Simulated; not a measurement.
# C5H5NOS at 3 levels of theory: results, times and hardware

C5H5NOS (SMILES Cc1cnc(C=O)s1) has 13 atoms, and is taken here as neutral and with spin multiplicity 1. A run at the CCSD(T)/def2-SVP level (141 basis functions) took 80 s, on 2 threads of an Intel Xeon at 2.5 GHz (Skylake/Cascade Lake). Every run below took under five minutes.

Neighbour distances include: C–S 1.72 to 1.74 Å, C–O 1.21 Å, C–N 1.30 to 1.35 Å, C–C 1.38 to 1.49 Å. Single points, run with an electronic-structure code. Hardware for each run: 2 threads of an Intel Xeon at 2.5 GHz (Skylake/Cascade Lake).
- MP2 (def2-TZVPP, 329 functions; 12 frozen orbitals): 41 s; energy −720.60662 hartree, correlation energy −1.39936 hartree
- CCSD(T) (def2-SVP, 141 functions; 12 frozen orbitals): 80 s; energy −719.92081 hartree, correlation energy −1.22129 hartree

No cost ratio is given, since the runs differ in settings.

Another geometry was used too. Neighbour distances include: C–S 1.72 to 1.77 Å, C–O 1.20 Å, C–N 1.29 to 1.34 Å, C–C 1.37 to 1.48 Å. Single point, computed with an electronic-structure code. Settings: def2-SVP (141 functions); no search from other starts. r²SCAN-D4 took 5.4 s on 2 threads of an Intel Xeon at 2.5 GHz (Skylake/Cascade Lake). Result: energy −721.12521 hartree, HOMO–LUMO gap 3.19 eV.

The CCSD(T)/def2-SVP run was launched with `dft run input.yaml --threads 2 --pin off --max-ram 5220MiB --events-out events.jsonl --progress --plain --runs-dir runs`.

Each time is the wall time of a single run on a shared host, where other jobs can slow it. The program was a development build of December 2026, and later builds may differ in speed. Unless noted, its times include a search for a lower state from other starts. Results belong to these settings; their convergence is not shown here.
